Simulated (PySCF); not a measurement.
# How long does PBE0 take for CH3ClF2Si?

CH3ClF2Si (SMILES FC(F)[SiH2]Cl) has 8 atoms, and is taken here as neutral and with spin multiplicity 1. A run at the PBE0/6-311G** level (124 basis functions) needed 50 s in PySCF, on 1 thread of an Intel Xeon at 2.7 GHz. Every run below took under five minutes.

Neighbour distances include: Si–Cl 2.00 Å, Si–C 1.94 Å, C–F 1.36 Å, Si–H 1.46 Å. Single points with forces, run with PySCF 2.14.0. Hardware for each run: 1 thread of an Intel Xeon at 2.7 GHz.

| Method | Basis | Energy (hartree) | HOMO–LUMO gap (eV) | Dipole (D) | Wall time | Notes |
| --- | --- | --- | --- | --- | --- | --- |
| PBE | 6-311+G** (144 functions) | −988.83294 | 5.92 | 1.53 | 66 s |  |
| r²SCAN | pcseg-1 (93 functions) | −989.06876 | 6.83 | 1.52 | 64 s |  |
| HF | pcseg-2 (200 functions) | −987.07672 | 15.05 | 1.92 | 2.2 min |  |
| B3LYP | 6-31G* (89 functions) | −989.30519 | 7.90 | 1.30 | 35 s | Cartesian functions |
| M06-2X | 6-311+G** (144 functions) | −989.29151 | 10.13 | 1.83 | 96 s |  |
| PBE0 | 6-311G** (124 functions) | −988.88801 | 8.36 | 1.44 | 50 s |  |

On like hardware and at like settings, M06-2X/6-311+G** took about 1.5 times as long as PBE/6-311+G**. No ratio to PBE/6-311+G** is drawn for r²SCAN/pcseg-1, B3LYP/6-31G* or PBE0/6-311G**, since the runs differ in settings.

The PBE0/6-311G** run was launched with `OMP_NUM_THREADS=1 python run.py`.

Each time is the wall time of a single run on a host shared with other jobs, which makes it rough. The results hold for the settings shown, and need not be converged.
